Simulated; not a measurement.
Timings for CH3AlLiN: HF and r²SCAN

CH3AlLiN has 7 atoms, and is taken here as neutral and with spin multiplicity 1. A run at the r²SCAN-D4/def2-SVP level (70 basis functions) finished in 0.99 s, on 2 threads of an Arm Neoverse V2. Every run below took under ten seconds.

Neighbour distances include: Al–N 1.88 Å, Li–Al 2.80 Å, C–N 1.17 Å, Li–C 2.03 Å. Single points, computed with an electronic-structure code. Each one ran with 2 threads of an Arm Neoverse V2.

Method     Basis                    Energy (hartree)  Wall time  Notes
r²SCAN-D4  def2-SVP (70 functions)  −344.37888        0.99 s     no search from other starts
HF         STO-3G (27 functions)    −339.26704        0.08 s

No cost ratio is given, since the runs differ in settings.

The r²SCAN-D4/def2-SVP run was launched with:
    dft run input.yaml --threads 2 --pin off --max-ram 4350MiB --events-out events.jsonl --progress --plain --runs-dir runs

Times are wall-clock times, each measured once on a shared host, where other jobs can slow it. The program was a development build of December 2026, and later builds may differ in speed. Unless noted, its times include a search for a lower state from other starts. The results hold for the settings shown, and need not be converged.
